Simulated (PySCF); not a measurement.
Timings for C8H7Cl: PW91 and PBE0

C8H7Cl (SMILES ClC1=CC=CC=CC=C1) has 16 atoms, and is taken here as neutral and with spin multiplicity 1. A TDDFT calculation at the PBE0/def2-SVPD level (243 basis functions) needed 63 s in PySCF, on 1 thread of an Arm Neoverse V1.

Neighbour distances: C–Cl 1.75 Å, C–C 1.33 to 1.47 Å, C–H 1.08 Å. TDDFT calculations with polarisability, computed with PySCF 2.14.0 (with in-house routines). Settings: density fitting. Each run used 1 thread of an Arm Neoverse V1.

Method  Basis                      Lowest singlet excitation (eV)  HOMO–LUMO gap (eV)  Wall time  Notes
PW91    IGLO-II (253 functions)    3.52                            3.23                56 s       6 singlets and 5 triplets; Tamm–Dancoff
PBE0    def2-SVPD (243 functions)  3.90                            5.15                63 s       6 singlets and 2 triplets; also fields on a grid

No cost ratio is given, since the runs differ in settings.

Times are wall-clock times, each measured once on a host shared with other jobs, which makes it rough. The results hold for the settings shown, and need not be converged.
